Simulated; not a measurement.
# The cost of calculations on BSiH6O2Cl

BSiH6O2Cl has 11 atoms, and is taken here as neutral and with spin multiplicity 1. A run at the CCSD(T)/def2-TZVPP level (261 basis functions) needed 71 s, on 8 threads of an Intel Xeon Platinum 8175M (Skylake). Every run below took under five minutes.

Neighbour distances include: B–Si 2.04 Å, B–O 1.36 to 1.37 Å, Cl–H 1.30 Å, Si–H 1.49 Å. No bond of normal length joins BSiH5O2 and HCl, which come within 1.85 Å. The geometry need not be a minimum. Single points, run with an electronic-structure code. Each one ran with 8 threads of an Intel Xeon Platinum 8175M (Skylake).

| Method | Basis | Energy (hartree) | Correlation energy (hartree) | HOMO–LUMO gap (eV) | Wall time | Notes |
| --- | --- | --- | --- | --- | --- | --- |
| LDA | def2-TZVPP (261 functions) | −924.75907 | – | – | 0.90 s |  |
| PBE-D4 | def2-TZVPP (261 functions) | −928.26354 | – | – | 1.3 s |  |
| B97M-V | def2-TZVPP (261 functions) | −928.57495 | – | – | 3.9 s |  |
| r²SCAN-D4 | def2-TZVPP (261 functions) | −928.65563 | – | – | 2.1 s |  |
| HF | STO-3G (39 functions) | −915.80988 | – | – | 0.15 s |  |
| B3LYP-D4 | def2-TZVPP (261 functions) | −928.86511 | – | – | 1.6 s |  |
| PBE0-D4 | def2-TZVPP (261 functions) | −928.33683 | – | 8.10 | 2.0 s |  |
| ωB97M-V | def2-TZVPP (261 functions) | −928.69097 | – | – | 4.5 s |  |
| B2PLYP | def2-TZVPP (261 functions) | −928.42895 | – | – | 3.2 s | 13 frozen orbitals |
| MP2 | def2-QZVPP (491 functions) | −927.56524 | −0.99038 | – | 18 s | 13 frozen orbitals |
| RPA@PBE | def2-TZVPP (261 functions) | −927.99158 | −1.51033 | – | 3.3 s | 13 frozen orbitals |
| CCSD(T) | def2-TZVPP (261 functions) | −927.54658 | −1.00202 | – | 71 s | 13 frozen orbitals |

With matching settings and hardware, B2PLYP/def2-TZVPP took about 2.4 times as long as PBE-D4/def2-TZVPP, RPA@PBE/def2-TZVPP about 2.5 times and CCSD(T)/def2-TZVPP about 55 times. No ratio to PBE-D4/def2-TZVPP is drawn for MP2/def2-QZVPP, since the runs differ in settings.

The CCSD(T)/def2-TZVPP run was launched with `dft run in.yaml --threads 8 --pin off --events-out ev --progress --plain --max-ram 19148MiB`.

Each time is the wall time of a single run on a host shared with other jobs, which makes it rough. The times of the program are those of a development build of December 2026. Unless noted, its times include a search for a lower state from other starts. The results hold for the settings shown, and need not be converged.
